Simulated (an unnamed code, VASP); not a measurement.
PtTl2Sb2: PBEsol and r²SCAN

The system is a crystal of composition PtTl2Sb2. A relaxation of cell and atoms at the r²SCAN+rVV10 level (5 atoms, 6×6×6 k mesh) finished in 94 s in the unnamed code, on 2 threads of an Arm Neoverse V2.

Starting cell: 5 atoms, space group Immm, edges of 6.305 Å, angles of 141.4°, 117.3° and 76.1°, 27.12 Å³ per atom. Relaxation of cell and atoms, run with the unnamed code. Settings: plane waves to 500 eV with PAW; a 6×6×6 k mesh; no spin polarisation. r²SCAN+rVV10 took 94 s on 2 threads of an Arm Neoverse V2. Result: relaxed volume 27.85 Å³/atom, no gap.

The cell is the same as at the start above. Single point with forces, stress and fields on a grid, run with VASP 6.6.1. Settings: plane waves to 500 eV with PAW (Pt, Sb, Tl_d); a 6×6×6 k mesh; no spin polarisation; PBEsol. Result: no gap, pressure −0.1 GPa, largest force 0.010 eV/Å.

The r²SCAN+rVV10 run was launched with:
    dft run input.yaml --threads 2 --pin off --max-ram 2211MiB --backend cpu --events-out ev --progress --plain --runs-dir out

Times are wall-clock times, each measured once on a host shared with other jobs, which makes it rough. The unnamed code was a development build of December 2026, and later builds may differ in speed. Results belong to these settings; their convergence is not shown here.
